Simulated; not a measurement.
# Se2: results and run times by method

Se2 has 2 atoms, and is taken here with a charge of −1 and with spin multiplicity 6, which need not be its ground state. A run at the CCSD(T)/cc-pVDZ level (54 basis functions) took 87 s, on 1 thread of an Intel Xeon Platinum 8581C (Emerald Rapids). Every run below took under five minutes.

Neighbour distances: Se–Se 2.52 Å. Single points, run with an electronic-structure code. Each run used 1 thread of an Intel Xeon Platinum 8581C (Emerald Rapids).

| Method | Basis | Energy (hartree) | Correlation energy (hartree) | Wall time | Notes |
| --- | --- | --- | --- | --- | --- |
| PBE | aug-cc-pVDZ (72 functions) | −4802.17086 | – | 15 s | unrestricted |
| r²SCAN | aug-cc-pVDZ (72 functions) | −4802.85966 | – | 35 s | unrestricted |
| HF | aug-cc-pVDZ (72 functions) | −4799.49036 | – | 14 s | unrestricted |
| B3LYP | aug-cc-pVDZ (72 functions) | −4802.95305 | – | 23 s | unrestricted |
| PBE0 | aug-cc-pVDZ (72 functions) | −4802.31582 | – | 22 s | unrestricted |
| ωB97M-V | aug-cc-pVDZ (72 functions) | −4802.59781 | – | 26 s | unrestricted |
| B2PLYP | aug-cc-pVDZ (72 functions) | −4802.02858 | – | 27 s | 28 frozen orbitals; unrestricted |
| RPA@PBE | aug-cc-pVDZ (72 functions) | −4799.81819 | −0.36316 | 40 s | 28 frozen orbitals; unrestricted |
| MRCISD+Q(5,8) | cc-pVDZ (54 functions) | −4799.31321 | – | 8.0 s | frozen core; restricted open-shell; no search from other starts |
| CCSD(T) | cc-pVDZ (54 functions) | −4799.31916 | −0.23305 | 87 s | 28 frozen orbitals; restricted open-shell |

No ratio to PBE/aug-cc-pVDZ is drawn for the higher levels, because of different settings or searches for a lower state. The highest filled level lies above zero in at least one run, where the extra charge is then held only by the finite basis. The T1 diagnostic reaches 0.072, so coupled cluster is less dependable here than usual.

The CCSD(T)/cc-pVDZ run was launched with `dft run in.yaml --threads 1 --pin off --events-out ev --progress --plain --max-ram 2393MiB`.

Times are wall-clock times, each measured once on a host shared with other jobs, which makes it rough. The times of the program are those of a development build of December 2026. Unless noted, its times include a search for a lower state from other starts. The results hold for the settings shown, and need not be converged.
